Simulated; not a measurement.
Timings for Ge2SiH4: HF and r²SCAN

Ge2SiH4 has 7 atoms, and is taken here as neutral and with spin multiplicity 1. A run at the r²SCAN-D4/def2-SVP level (102 basis functions) needed 1.0 s, on 2 threads of an Intel Xeon 6975P-C (Granite Rapids). Every run below took under ten seconds.

Neighbour distances: Ge–Ge 2.48 Å, Ge–Si 2.42 Å, Ge–H 1.64 Å, Si–H 1.51 Å. No bond of normal length joins Ge2SiH3 and H, which come within 1.95 Å. Single points, run with an electronic-structure code. Hardware for each run: 2 threads of an Intel Xeon 6975P-C (Granite Rapids).

Method     Basis                     Energy (hartree)  HOMO–LUMO gap (eV)  Wall time  Notes
r²SCAN-D4  def2-SVP (102 functions)  −4445.12101       1.15                1.0 s      no search from other starts
HF         STO-3G (49 functions)     −4391.21902       –                   0.24 s

No ratio is drawn from the two times, since the runs differ in settings.

The r²SCAN-D4/def2-SVP run was launched with:
    dft run input.yaml --threads 2 --pin off --max-ram 4350MiB --events-out events.jsonl --progress --plain --runs-dir runs

Each time is the wall time of a single run on a shared host, where other jobs can slow it. The times of the program are those of a development build of December 2026. Unless noted, its times include a search for a lower state from other starts. The results hold for the settings shown, and need not be converged.
